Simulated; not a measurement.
# What HF and r²SCAN cost for Al2SiH5F

Al2SiH5F has 9 atoms, and is taken here as neutral and with spin multiplicity 1. A run at the r²SCAN-D4/def2-SVP level (93 basis functions) finished in 5.1 s, on 1 thread of an Intel Xeon at 2.5 GHz (Skylake/Cascade Lake). Every run below took under ten seconds.

Neighbour distances include: Al–Si 2.44 to 2.48 Å, Al–Al 2.79 Å, Al–F 1.66 Å, Si–H 1.50 Å. Single points, computed with an electronic-structure code. Each one ran with 1 thread of an Intel Xeon at 2.5 GHz (Skylake/Cascade Lake).

| Method | Basis | Energy (hartree) | Wall time | Notes |
| --- | --- | --- | --- | --- |
| r²SCAN-D4 | def2-SVP (93 functions) | −876.74231 | 5.1 s | no search from other starts |
| HF | STO-3G (37 functions) | −864.47667 | 0.66 s |  |

No cost ratio is given, since the runs differ in settings.

The r²SCAN-D4/def2-SVP run was launched with `dft run input.yaml --threads 1 --pin off --max-ram 2610MiB --events-out events.jsonl --progress --plain --runs-dir runs`.

Times are wall-clock times, each measured once on a shared host, where other jobs can slow it. The times of the program are those of a development build of December 2026. Unless noted, its times include a search for a lower state from other starts. The results hold for the settings shown, and need not be converged.
